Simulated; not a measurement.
# The cost of calculations on CH3BClFOS

CH3BClFOS has 9 atoms, and is taken here as neutral and with spin multiplicity 1. A run at the B3LYP-D4/def2-SVPD level (164 basis functions) needed 4.3 s, on 1 thread of an AMD EPYC 9R45 (Zen 5). Every run below took under ten seconds.

Neighbour distances include: C–S 1.80 Å, B–Cl 1.72 Å, C–F 1.36 Å, C–O 1.48 Å. No bond of normal length joins CHBClFOS and H2, which come within 3.39 Å. Single point with forces, computed with an electronic-structure code. Settings: def2-SVPD (164 functions). B3LYP-D4 took 4.3 s on 1 thread of an AMD EPYC 9R45 (Zen 5). Result: energy −1097.83757 hartree, dipole 1.94 D.

Another geometry was used too. Neighbour distances include: C–S 1.79 Å, B–Cl 1.72 Å, C–F 1.33 Å, C–O 1.42 Å. No bond of normal length joins CHBClFOS and H2, which come within 3.71 Å. Single point with forces, run with an electronic-structure code. Settings: def2-SVPD (164 functions). HF took 6.6 s on 1 thread of an Arm Neoverse V2. Result: energy −1095.18176 hartree, dipole 2.08 D.

The B3LYP-D4 run was launched with `dft run input.yaml --threads 1 --pin off --max-ram 2560MiB --backend cpu --events-out ev --progress --plain --runs-dir out`.

Each time is the wall time of a single run on a host shared with other jobs, which makes it rough. The times of the program are those of a development build of December 2026. Unless noted, its times include a search for a lower state from other starts. Results belong to these settings; their convergence is not shown here.
